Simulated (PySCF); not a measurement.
# C4H7O: results and run times by method

C4H7O (SMILES C1=[O+]CCC1) has 12 atoms, and is taken here with a charge of +1 and with spin multiplicity 1. A run at the ωB97X-D3(BJ)/def2-TZVP level (197 basis functions) needed 11 s in PySCF, on 1 thread of an Arm Neoverse V2.

Neighbour distances: C–O 1.25 to 1.49 Å, C–C 1.46 to 1.54 Å, C–H 1.10 to 1.11 Å. Single points, computed with PySCF 2.14.0 (with in-house routines). Settings: def2-TZVP (197 functions); density fitting. Hardware for each run: 1 thread of an Arm Neoverse V2.

| Method | Energy (hartree) | HOMO–LUMO gap (eV) | Wall time |
| --- | --- | --- | --- |
| M06-L | −231.62164 | 4.90 | 30 s |
| ωB97X-D3(BJ) | −231.75275 | 11.84 | 11 s |

No cost ratio is given, since the runs differ in settings.

Each time is the wall time of a single run on a shared host, where other jobs can slow it. Results belong to these settings; their convergence is not shown here.
